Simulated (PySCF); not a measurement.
[The picture that belongs here is missing.]

C3H5, doublet, SMILES `[CH2]C=C`. Natural orbitals of the π active space, CASSCF(3,3), doublet state, in order of falling occupation.

PySCF calculation, cc-pVDZ basis, gas phase; geometry: GFN2-xTB.

> What are the natural occupation numbers?

A 1.91, B 1.00, C 0.09.

> How multiconfigurational is the state?

The leading determinant weighs 0.93; the effective number of unpaired electrons, Σ n²(2−n)², is 1.06. The active space lowers the energy by 1.05 eV against Hartree–Fock.

> Where does the lowest quartet lie relative to the doublet, at this geometry and within this active space?

6.39 eV above it by NEVPT2 (+5.80 eV by CASSCF).

Command: `OMP_NUM_THREADS=1 python input.py`. 19 s on 1 thread of Intel(R) Xeon(R) Processor @ 2.30GHz, with other jobs on the host, peak memory 0.26 GiB
